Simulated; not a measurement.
# What RPBE and r²SCAN cost for EuTe2

The system is a crystal of composition EuTe2. A relaxation at fixed volume at the r²SCAN-D3(BJ)-ATM+U level (3 atoms, 6×6×4 k mesh) needed 30 s, on 4 threads of an Intel Xeon Platinum 8488C (Sapphire Rapids), building on an earlier run.

Starting cell: 3 atoms, space group P-3m1, edges of 5.146, 5.146 and 4.874 Å, angles of 90°, 90° and 120°, 37.26 Å³ per atom. Relaxations at fixed volume, run with an electronic-structure code. Further output: populations. Settings: a 6×6×4 k mesh; spin-polarised; started from an earlier run. Each one ran with 4 threads of an Intel Xeon Platinum 8488C (Sapphire Rapids).
- RPBE-D4+U (plane waves to 420 eV with PAW; U = 6 eV on Eu): 9.1 s; no gap, net moment 7.09 μB
- revPBE-D4+U (plane waves to 420 eV with PAW; U = 6 eV on Eu): 7.1 s; no gap, net moment 7.09 μB
- r²SCAN-D3(BJ)-ATM+U (plane waves to 500 eV with PAW; U = 4 eV on Eu): 30 s; no gap, net moment 7.18 μB

No ratio to RPBE-D4+U is drawn for r²SCAN-D3(BJ)-ATM+U, since the runs differ in settings.

The r²SCAN-D3(BJ)-ATM+U run was launched with `dft run input.yaml --threads 4 --pin off --max-ram 6144MiB --backend cpu --events-out ev --progress --plain --runs-dir out`.

Each time is the wall time of a single run on a shared host, where other jobs can slow it. The program was a development build of December 2026, and later builds may differ in speed. The results hold for the settings shown, and need not be converged.
